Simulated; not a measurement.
How long does CCSD(T) take for C2H10N2Sn?

C2H10N2Sn (SMILES C[NH][SnH2][NH]C) has 15 atoms, and is taken here as neutral and with spin multiplicity 1. A run at the CCSD(T)/def2-TZVPP level (314 basis functions) needed 7.5 s, on one NVIDIA H100 GPU and 2 threads of an AMD EPYC 7R13 (Zen 3). Every run below took under a minute.

Neighbour distances include: Sn–N 2.02 to 2.03 Å, C–N 1.45 Å, Sn–H 1.71 to 1.72 Å, N–H 1.01 Å. Single points, run with an electronic-structure code. Settings: core potential. Each run used one NVIDIA H100 GPU and 2 threads of an AMD EPYC 7R13 (Zen 3).

Method     Basis                       Energy (hartree)  Correlation energy (hartree)  HOMO–LUMO gap (eV)  Dipole (D)  Wall time  Notes
PBE-D4     def2-TZVPP (314 functions)  −405.83418        –                             4.44                0.98        3.1 s      also forces
r²SCAN-D4  def2-TZVPP (314 functions)  −406.04963        –                             5.09                0.98        3.5 s      also forces
PBE0-D4    def2-TZVPP (314 functions)  −405.86650        –                             6.68                –           3.2 s
ωB97M-V    def2-TZVPP (314 functions)  −405.93226        –                             10.43               0.99        6.0 s      also forces
ωB97X-V    def2-TZVPP (314 functions)  −406.00928        –                             10.92               –           4.4 s
B2PLYP     def2-TZVPP (314 functions)  −405.70442        –                             –                   –           3.8 s      8 frozen orbitals
MP2        def2-QZVPP (610 functions)  −405.24929        −1.38523                      –                   –           6.5 s      8 frozen orbitals
CCSD(T)    def2-TZVPP (314 functions)  −405.05380        −1.20170                      –                   –           7.5 s      8 frozen orbitals

No ratio to PBE-D4/def2-TZVPP is drawn for the higher levels, because of different settings or a GPU on a shared host.

Another geometry was used too. Neighbour distances include: Sn–N 2.03 Å, C–N 1.45 Å, Sn–H 1.70 Å, N–H 1.01 Å. Single points, computed with an electronic-structure code. Settings: def2-TZVPP (314 functions); core potential. Each one ran with 4 threads of an Arm Neoverse V2.

Method   Energy (hartree)  Correlation energy (hartree)  HOMO–LUMO gap (eV)  Wall time  Notes
LDA      −404.05732        –                             4.07                1.9 s
RPA@PBE  −405.57156        −1.78436                      –                   13 s       8 frozen orbitals

On like hardware and at like settings, RPA@PBE took about 6.8 times as long as LDA.

The CCSD(T)/def2-TZVPP run was launched with:
    dft run in.yaml --threads 2 --pin off --events-out ev --progress --plain --max-ram 22528MiB --backend cuda --devices 0, --max-vram 18GiB

Times are wall-clock times, each measured once on a host shared with other jobs, which makes it rough. Other jobs may have used the GPU too. The times of the program are those of a development build of December 2026. Unless noted, its times include a search for a lower state from other starts. Results belong to these settings; their convergence is not shown here.
